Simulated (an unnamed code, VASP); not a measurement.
ZrAg2 at 2 levels of theory: results, times and hardware

The system is a crystal of composition ZrAg2. A relaxation of cell and atoms at the r²SCAN+rVV10 level (6 atoms, 10×10×2 k mesh) took 3.3 min in the unnamed code, on 2 threads of an AMD EPYC 7R43 (Zen 3).

Starting cell: 6 atoms, space group C2/m, edges of 2.957, 2.957 and 14.837 Å, angles of 100.9°, 100.9° and 60.4°, 18.35 Å³ per atom. Relaxation of cell and atoms, computed with the unnamed code. Further output: fields on a grid. Settings: plane waves to 500 eV with PAW; a 10×10×2 k mesh; no spin polarisation. r²SCAN+rVV10 took 3.3 min on 2 threads of an AMD EPYC 7R43 (Zen 3). Result: relaxed volume 18.83 Å³/atom, no gap.

The cell is the same as at the start above. Single point with forces and stress, run with VASP 6.6.1. Settings: plane waves to 500 eV with PAW (Ag, Zr_sv); an 8×8×2 k mesh; no spin polarisation; PBEsol with 1 MPI rank on an AMD EPYC (Zen 5). Result: no gap, pressure 0.0 GPa, largest force 0.008 eV/Å.

The r²SCAN+rVV10 run was launched with:
    dft run input.yaml --threads 2 --pin off --max-ram 2211MiB --backend cpu --events-out ev --progress --plain --runs-dir out

Each time is the wall time of a single run on a host shared with other jobs, which makes it rough. The times of the unnamed code are those of a development build of December 2026. The results hold for the settings shown, and need not be converged.
